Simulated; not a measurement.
# The cost of calculations on C4H9NOSe

C4H9NOSe (SMILES C[Se]CCC(N)=O) has 16 atoms, and is taken here as neutral and with spin multiplicity 1. A run at the CCSD(T)/def2-SVP level (161 basis functions) needed 75 s, on 4 threads of an Arm Neoverse V1. Every run below took under five minutes.

Neighbour distances include: C–Se 1.96 to 1.98 Å, C–O 1.22 Å, C–N 1.36 Å, C–C 1.53 Å. Single points, computed with an electronic-structure code. Each one ran with 4 threads of an Arm Neoverse V1.

| Method | Basis | Energy (hartree) | Correlation energy (hartree) | Wall time | Notes |
| --- | --- | --- | --- | --- | --- |
| MP2 | def2-TZVPP (360 functions) | −2687.39382 | −1.39751 | 14 s | 15 frozen orbitals |
| CCSD(T) | def2-SVP (161 functions) | −2686.60584 | −1.23754 | 75 s | 15 frozen orbitals |

No cost ratio is given, since the runs differ in settings.

Another geometry was used too. Neighbour distances include: C–Se 1.95 to 1.98 Å, C–O 1.21 Å, C–N 1.35 Å, C–C 1.52 Å. Single point, run with an electronic-structure code. Settings: def2-SVP (161 functions); no search from other starts. r²SCAN-D4 took 2.6 s on 4 threads of an Arm Neoverse V1. Result: energy −2688.71398 hartree.

The CCSD(T)/def2-SVP run was launched with `dft run input.yaml --threads 4 --pin off --max-ram 7830MiB --events-out events.jsonl --progress --plain --runs-dir runs`.

Times are wall-clock times, each measured once on a host shared with other jobs, which makes it rough. The times of the program are those of a development build of December 2026. Unless noted, its times include a search for a lower state from other starts. The results hold for the settings shown, and need not be converged.
